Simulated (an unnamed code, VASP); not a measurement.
# Ti12 at 2 levels of theory: results, times and hardware

The system is a slab of composition Ti12. A relaxation of the atoms at the r²SCAN level (12 atoms, 12×7×1 k mesh) took 20 min in the unnamed code, on 2 threads of an Arm Neoverse V2.

Starting cell: 12 atoms, edges of 2.935, 5.489 and 26.517 Å, angles of 90°, 90° and 105.5°. Relaxation of the atoms, computed with the unnamed code. Further output: fields on a grid. Settings: plane waves to 500 eV with PAW; a 12×7×1 k mesh; no spin polarisation. r²SCAN took 20 min on 2 threads of an Arm Neoverse V2. Result: no gap.

Another structure of this composition, at the start: 12 atoms, edges of 4.917, 4.917 and 23.680 Å, angles of 90°, 90° and 120°. Relaxation of the atoms, computed with VASP 6.6.1. Settings: plane waves to 450 eV with PAW (Ti_sv); a 9×9×1 k mesh; no spin polarisation; PBEsol-D3(BJ). Result: no gap.

The r²SCAN run was launched with `dft run input.yaml --threads 2 --pin off --max-ram 5120MiB --backend cpu --events-out ev --progress --plain --runs-dir out`.

Each time is the wall time of a single run on a host shared with other jobs, which makes it rough. The times of the unnamed code are those of a development build of December 2026. The results hold for the settings shown, and need not be converged.
